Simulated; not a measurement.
# How long does CCSD(T) take for BGeSiH6F?

BGeSiH6F has 10 atoms, and is taken here as neutral and with spin multiplicity 1. A run at the CCSD(T)/def2-SVP level (108 basis functions) needed 11 s, on 2 threads of an Arm Neoverse V2. Every run below took under a minute.

Neighbour distances include: Ge–Si 2.37 Å, Ge–F 1.90 Å, B–Si 2.06 Å, B–F 1.69 Å. Single points, computed with an electronic-structure code. Each run used 2 threads of an Arm Neoverse V2.

| Method | Basis | Energy (hartree) | Correlation energy (hartree) | Wall time | Notes |
| --- | --- | --- | --- | --- | --- |
| MP2 | def2-TZVPP (236 functions) | −2492.71647 | −0.74935 | 6.0 s | 16 frozen orbitals |
| CCSD(T) | def2-SVP (108 functions) | −2492.12052 | −0.67290 | 11 s | 16 frozen orbitals |

No cost ratio is given, since the runs differ in settings.

The CCSD(T)/def2-SVP run was launched with `dft run input.yaml --threads 2 --pin off --max-ram 5220MiB --events-out events.jsonl --progress --plain --runs-dir runs`.

Times are wall-clock times, each measured once on a shared host, where other jobs can slow it. The program was a development build of December 2026, and later builds may differ in speed. Unless noted, its times include a search for a lower state from other starts. Results belong to these settings; their convergence is not shown here.
